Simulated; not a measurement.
# How long does HSE06 take for B15N16?

The system is a supercell of composition B15N16 with a charge of −2 per cell. A run at the HSE06 level (31 atoms, 1×1×1 shifted k mesh) finished in 47 s, on one NVIDIA H100 GPU and 2 threads of an AMD EPYC 7R13 (Zen 3).

Cell: 31 atoms, edges of 6.277 Å, angles of 109.5°, 6.14 Å³ per atom. Single points with forces, run with an electronic-structure code. Settings: spin-polarised; total moment held. Hardware for each run: one NVIDIA H100 GPU and 2 threads of an AMD EPYC 7R13 (Zen 3).

| Method | Basis | k mesh | Gap (eV) | Largest force (eV/Å) | Net moment (μB) | Wall time |
| --- | --- | --- | --- | --- | --- | --- |
| LDA | PAW (an earlier set), 420 eV | 1×1×1 shifted | 0.47 | 0.228 | 1.00 | 14 s |
| PBE | PAW (an earlier set), 420 eV | 2×2×2 shifted | 0.17 | 0.259 | 1.00 | 17 s |
| r²SCAN | PAW (an earlier set), 500 eV | 1×1×1 shifted | 0.91 | 0.307 | 1.00 | 13 s |
| HSE06 | PAW (an earlier set), 420 eV | 1×1×1 shifted | 1.75 | 0.152 | 1.00 | 47 s |

No ratio to PBE is drawn for r²SCAN or HSE06, since the runs differ in settings. The gap is 1.28 eV wider with HSE06 than with LDA. At one k point in this cell, the results of HSE06 may be off.

Times are wall-clock times, each measured once on a shared host, where other jobs can slow it. Other jobs may have used the GPU too. The times of the program are those of a development build of December 2026. With spin, its times can include a search for a lower state. Gaps lie between the cell's highest filled and lowest empty level on the k mesh. The 1×1×1 mesh is coarse, and a denser one would cost more. Results belong to these settings; their convergence is not shown here.
